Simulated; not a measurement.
# C10H22NiO4 at 7 levels of theory: results, times and hardware

C10H22NiO4 has 37 atoms, and is taken here as neutral and with spin multiplicity 1. A run at the RPA@PBE/def2-TZVP level (611 basis functions) finished in 7.5 s, on one NVIDIA H100 GPU and 2 threads of an AMD EPYC 7R13 (Zen 3), building on an earlier run. Every run below took under ten seconds.

Neighbour distances: Ni–O 1.80 to 1.97 Å, C–O 1.39 to 1.45 Å, C–C 1.53 to 1.54 Å, C–H 1.10 to 1.11 Å. Single points, run with an electronic-structure code. Each run used one NVIDIA H100 GPU and 2 threads of an AMD EPYC 7R13 (Zen 3).

| Method | Basis | Energy (hartree) | Correlation energy (hartree) | HOMO–LUMO gap (eV) | Dipole (D) | Wall time | Notes |
| --- | --- | --- | --- | --- | --- | --- | --- |
| PBE-D4 | def2-TZVP (611 functions) | −2202.76527 | – | 1.27 | 5.97 | 4.8 s | no search from other starts; density fitting; started from an earlier run; also forces |
| r²SCAN-D4 | def2-TZVP (611 functions) | −2203.44350 | – | 1.80 | – | 5.5 s | no search from other starts; density fitting; started from an earlier run |
| HF | 6-31G (197 functions) | −2197.23870 | – | 13.81 | – | 1.6 s | no search from other starts |
| B3LYP-D4 | def2-SVP (337 functions) | −2202.93202 | – | – | – | 6.0 s |  |
| PBE0-D4 | def2-TZVP (611 functions) | −2202.79855 | – | 4.95 | – | 3.9 s | no search from other starts; density fitting; started from an earlier run |
| MP2 | def2-TZVP (611 functions) | −2201.25621 | −3.25819 | – | – | 5.5 s | 19 frozen orbitals; no search from other starts; started from an earlier run |
| RPA@PBE | def2-TZVP (611 functions) | −2202.87187 | −5.17436 | – | – | 7.5 s | 19 frozen orbitals; no search from other starts; started from an earlier run |

No ratio to PBE-D4/def2-TZVP is drawn for the higher levels, since the runs differ in settings.

The RPA@PBE/def2-TZVP run was launched with `dft run in.yaml --threads 2 --pin off --events-out ev --progress --plain --max-ram 22528MiB --backend cuda --devices 0, --max-vram 18GiB`.

Each time is the wall time of a single run on a shared host, where other jobs can slow it. Other jobs may have used the GPU too. The program was a development build of December 2026, and later builds may differ in speed. Unless noted, its times include a search for a lower state from other starts. The results hold for the settings shown, and need not be converged.
